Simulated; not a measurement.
# How long does HSE06 take for MnAl47N48?

The system is a supercell of composition MnAl47N48 with a charge of −1 per cell. A run at the HSE06 level (96 atoms, 1×1×1 shifted k mesh) took 29 s, on one NVIDIA GB200 GPU and 8 threads of an Arm Neoverse V2. Every run below took under a minute.

Cell: 96 atoms, edges of 9.341, 10.787 and 9.967 Å, angles of 90°, 10.46 Å³ per atom. Single points with forces, populations and analysis of states, computed with an electronic-structure code. Settings: a 1×1×1 shifted k mesh; spin-polarised; symmetry off.

| Method | Basis | Gap (eV) | Largest force (eV/Å) | Net moment (μB) | Wall time | Hardware |
| --- | --- | --- | --- | --- | --- | --- |
| PBE | PAW, 420 eV | 2.36 | 0.138 | 5.00 | 7.1 s | 1 × NVIDIA H100 + 4 threads, AMD EPYC 7R13 (Zen 3) |
| r²SCAN | PAW, 500 eV | 3.36 | 0.387 | 5.00 | 11 s | 1 × NVIDIA H100 + 4 threads, AMD EPYC 7R13 (Zen 3) |
| HSE06 | PAW, 420 eV | 4.72 | 0.473 | 5.00 | 29 s | 1 × NVIDIA GB200 + 8 threads, Arm Neoverse V2 |

No ratio to PBE is drawn for r²SCAN or HSE06, since the runs differ in hardware or settings. The gap is 2.36 eV wider with HSE06 than with PBE.

The HSE06 run was launched with `dft run in.yaml --threads 8 --pin off --max-ram 118750MiB --runs-dir r --events-out ev --progress --plain --backend cuda --devices 0, --max-vram 170GiB`.

Each time is the wall time of a single run on a shared host, where other jobs can slow it. Other jobs may have used the GPU too. The program was a development build of December 2026, and later builds may differ in speed. With spin, its times can include a search for a lower state. Gaps lie between the cell's highest filled and lowest empty level on the k mesh. The results hold for the settings shown, and need not be converged.
